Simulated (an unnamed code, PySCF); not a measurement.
The cost of calculations on BSi2NH8

BSi2NH8 (SMILES B[SiH](N)[SiH3]) has 12 atoms, and is taken here as neutral and with spin multiplicity 1. A TDDFT calculation at the CAM-B3LYP/def2-SVPD level (152 basis functions) took 18 s in PySCF, on 1 thread of an Intel Xeon Platinum 8488C (Sapphire Rapids).

Neighbour distances include: Si–Si 2.36 Å, Si–N 1.74 Å, B–Si 1.99 Å, Si–H 1.50 to 1.51 Å. TDDFT calculation with polarisability, run with PySCF 2.14.0 (with in-house routines). Settings: def2-SVPD (152 functions); density fitting; continuum solvent, cyclohexane. CAM-B3LYP (6 singlets) took 18 s on 1 thread of an Intel Xeon Platinum 8488C (Sapphire Rapids). Result: lowest singlet excitation 4.05 eV, HOMO–LUMO gap 7.36 eV.

Neighbour distances at the start include: Si–Si 2.30 Å, Si–N 1.77 Å, B–Si 1.89 Å, Si–H 1.44 to 1.47 Å. Geometry optimisation, computed with the unnamed code. Settings: def2-SVP (104 functions), PBE-D4. Result: energy −662.72857 hartree, dipole 4.44 D.

Times are wall-clock times, each measured once on a shared host, where other jobs can slow it. The unnamed code was a development build of December 2026. The results hold for the settings shown, and need not be converged.
